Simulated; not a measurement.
# The cost of calculations on SiNH5F

SiNH5F has 8 atoms, and is taken here as neutral and with spin multiplicity 2. A run at the CCSD(T)/def2-TZVPP level (174 basis functions) took 21 s, on 4 threads of an Intel Xeon 6975P-C (Granite Rapids). Every run below took under a minute.

Neighbour distances: Si–F 1.61 Å, Si–H 1.49 Å, N–H 1.01 Å. No bond of normal length joins NH3 and SiH2F, which come within 2.55 Å. Single points, computed with an electronic-structure code. Settings: unrestricted. Each one ran with 4 threads of an Intel Xeon 6975P-C (Granite Rapids).

| Method | Basis | Energy (hartree) | Correlation energy (hartree) | Wall time | Notes |
| --- | --- | --- | --- | --- | --- |
| LDA | def2-TZVPP (174 functions) | −444.87680 | – | 0.60 s |  |
| PBE-D4 | def2-TZVPP (174 functions) | −446.85651 | – | 0.90 s |  |
| B97M-V | def2-TZVPP (174 functions) | −447.04955 | – | 2.4 s |  |
| r²SCAN-D4 | def2-TZVPP (174 functions) | −447.07445 | – | 1.6 s |  |
| HF | STO-3G (24 functions) | −440.20332 | – | 0.10 s |  |
| B3LYP-D4 | def2-TZVPP (174 functions) | −447.20906 | – | 1.0 s |  |
| PBE0-D4 | def2-TZVPP (174 functions) | −446.88933 | – | 1.3 s |  |
| ωB97M-V | def2-TZVPP (174 functions) | −447.08836 | – | 2.8 s |  |
| PBE-QIDH | def2-TZVPP (174 functions) | −446.78305 | – | 1.4 s | 7 frozen orbitals |
| MP2 | def2-QZVPP (334 functions) | −446.48677 | −0.64346 | 4.8 s | 7 frozen orbitals |
| RPA@PBE | def2-TZVPP (174 functions) | −446.77116 | −0.98852 | 1.9 s | 7 frozen orbitals |
| CCSD(T) | def2-TZVPP (174 functions) | −446.46846 | −0.64252 | 21 s | 7 frozen orbitals |

No ratio to PBE-D4/def2-TZVPP is drawn for the higher levels, because of different settings or searches for a lower state.

The CCSD(T)/def2-TZVPP run was launched with `dft run in.yaml --threads 4 --pin off --events-out ev --progress --plain --max-ram 9574MiB`.

Times are wall-clock times, each measured once on a host shared with other jobs, which makes it rough. The times of the program are those of a development build of December 2026. Unless noted, its times include a search for a lower state from other starts. The results hold for the settings shown, and need not be converged.
